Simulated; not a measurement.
# The cost of calculations on NH4I

The system is a crystal of composition NH4I. A run at the HSE06 level (6 atoms, 4×4×4 k mesh) needed 56 s, on 4 threads of an Arm Neoverse V1. Every run below took under five minutes.

Cell: 6 atoms, space group Imm2, edges of 5.082 Å, angles of 118.1°, 90.1° and 121.8°, 15.46 Å³ per atom. Single points with forces, stress and bands on a path, computed with an electronic-structure code. Settings: no spin polarisation. Each one ran with 4 threads of an Arm Neoverse V1.

| Method | Basis | k mesh | Gap (eV) | Pressure (GPa) | Largest force (eV/Å) | Wall time |
| --- | --- | --- | --- | --- | --- | --- |
| PBE | PAW, 420 eV | 8×8×8 | 3.85 | 1.7 | 0.380 | 6.5 s |
| r²SCAN | PAW, 500 eV | 8×8×8 | 4.37 | 0.4 | 0.038 | 12 s |
| HSE06 | PAW, 420 eV | 4×4×4 | 4.88 | 0.6 | 0.075 | 56 s |
| PBE0 | PAW, 420 eV | 4×4×4 | 5.57 | 0.6 | 0.071 | 54 s |

No ratio to PBE is drawn for r²SCAN, HSE06 or PBE0, since the runs differ in settings.

Starting cell: 6 atoms, space group Imm2, edges of 5.114 Å, angles of 117.4°, 91.7° and 120.7°, 15.97 Å³ per atom. Relaxation of cell and atoms, run with an electronic-structure code. Settings: plane waves to 500 eV with PAW; a 6×6×6 k mesh; no spin polarisation. r²SCAN+rVV10 took 92 s on 2 threads of an Arm Neoverse V1. Result: relaxed volume 15.46 Å³/atom, gap 4.28 eV.

The HSE06 run was launched with `dft run input.yaml --threads 4 --pin off --max-ram 5529MiB --backend cpu --events-out ev --progress --plain --runs-dir out`.

Each time is the wall time of a single run on a shared host, where other jobs can slow it. The times of the program are those of a development build of December 2026. Gaps are read on the k mesh, which can miss the band edges. Results belong to these settings; their convergence is not shown here.
